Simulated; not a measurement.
# How long does r²SCAN take for Zn2SnN?

The system is a crystal of composition Zn2SnN. A run at the r²SCAN level (4 atoms, 10×10×6 k mesh) took 43 s, on 1 thread of an Arm Neoverse V1.

Cell: 4 atoms, space group P-4m2, edges of 3.353, 3.353 and 6.614 Å, angles of 90°, 18.58 Å³ per atom. Single points with forces and stress, run with an electronic-structure code. Settings: a 10×10×6 k mesh; no spin polarisation. Hardware for each run: 1 thread of an Arm Neoverse V1.

| Method | Basis | Gap (eV) | Pressure (GPa) | Largest force (eV/Å) | Wall time | Notes |
| --- | --- | --- | --- | --- | --- | --- |
| PBE | PAW, 420 eV | none | 0.0 | 0.002 | 98 s | also bands on a path, DOS, Bader charges, populations and fields on a grid |
| r²SCAN | PAW, 500 eV | none | −2.8 | 0.124 | 43 s |  |

No ratio is drawn from the two times, since the runs differ in settings.

The r²SCAN run was launched with `dft run input.yaml --threads 1 --pin off --max-ram 2560MiB --backend cpu --events-out ev --progress --plain --runs-dir out`.

Each time is the wall time of a single run on a host shared with other jobs, which makes it rough. The times of the program are those of a development build of December 2026. The results hold for the settings shown, and need not be converged.
